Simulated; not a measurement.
# What PBE and CCSD(T) cost for B2N2

B2N2 has 4 atoms, and is taken here as neutral and with spin multiplicity 5, which need not be its ground state. A run at the CCSD(T)/def2-TZVPP level (124 basis functions) took 6.5 s, on 4 threads of an Arm Neoverse V1, building on an earlier run.

Neighbour distances: B–N 1.46 Å, B–B 2.04 Å. Single points, run with an electronic-structure code. Settings: unrestricted; no search from other starts; started from an earlier run. Hardware for each run: 4 threads of an Arm Neoverse V1.

| Method | Basis | Energy (hartree) | Correlation energy (hartree) | Wall time | Notes |
| --- | --- | --- | --- | --- | --- |
| BLYP-D4 | def2-TZVP (124 functions) | −159.01797 | – | 0.80 s |  |
| PBE-D4 | def2-TZVP (124 functions) | −158.85029 | – | 0.80 s |  |
| r²SCAN-D4 | def2-TZVP (124 functions) | −158.96890 | – | 1.8 s |  |
| LC-ωPBE | def2-TZVP (124 functions) | −158.90493 | – | 1.4 s |  |
| ωB97M-V | def2-TZVP (124 functions) | −158.98496 | – | 2.7 s |  |
| ωB97X-V | def2-TZVP (124 functions) | −158.98199 | – | 2.6 s |  |
| MP2 | def2-TZVP (124 functions) | −158.63575 | −0.47475 | 1.5 s | 4 frozen orbitals |
| RPA@PBE | def2-TZVP (124 functions) | −158.93512 | −0.82110 | 1.2 s | 4 frozen orbitals |
| CCSD(T) | def2-TZVPP (124 functions) | −158.69169 | −0.53069 | 6.5 s | 4 frozen orbitals |

No ratio to PBE-D4/def2-TZVP is drawn for the higher levels, because of different settings or a start from an earlier run.

The CCSD(T)/def2-TZVPP run was launched with `dft run in.yaml --threads 4 --pin off --events-out ev --progress --plain --max-ram 3916MiB`.

Each time is the wall time of a single run on a host shared with other jobs, which makes it rough. The times of the program are those of a development build of December 2026. The results hold for the settings shown, and need not be converged.
